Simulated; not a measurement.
# The cost of calculations on CH3F2Si

CH3F2Si has 7 atoms, and is taken here with a charge of +1 and with spin multiplicity 1. A run at the CCSD(T)/def2-TZVPP level (177 basis functions) took 50 s, on 2 threads of an Arm Neoverse V2. Every run below took under a minute.

Neighbour distances: Si–C 1.72 Å, C–F 1.25 Å, Si–H 1.46 to 1.47 Å, F–H 0.94 Å. No bond of normal length joins HF and CH2FSi, which come within 1.81 Å. Single points, computed with an electronic-structure code. Settings: def2-TZVPP (177 functions). Hardware for each run: 2 threads of an Arm Neoverse V2.

| Method | Energy (hartree) | Correlation energy (hartree) | HOMO–LUMO gap (eV) | Wall time | Notes |
| --- | --- | --- | --- | --- | --- |
| PBE-D4 | −528.37447 | – | – | 1.6 s |  |
| r²SCAN-D4 | −528.62214 | – | – | 3.5 s |  |
| B3LYP-D4 | −528.78222 | – | – | 2.4 s |  |
| PBE0-D4 | −528.39229 | – | 4.53 | 2.4 s |  |
| ωB97M-V | −528.66456 | – | – | 8.0 s |  |
| CCSD(T) | −527.92043 | −0.81971 | – | 50 s | 8 frozen orbitals |

At the same numerical settings on the same kind of machine, r²SCAN-D4 took about 2.2 times as long as PBE-D4, ωB97M-V about 5.0 times and CCSD(T) about 31 times.

The CCSD(T) run was launched with `dft run in.yaml --threads 2 --pin off --events-out ev --progress --plain --max-ram 4352MiB`.

Times are wall-clock times, each measured once on a shared host, where other jobs can slow it. The program was a development build of December 2026, and later builds may differ in speed. Unless noted, its times include a search for a lower state from other starts. Results belong to these settings; their convergence is not shown here.
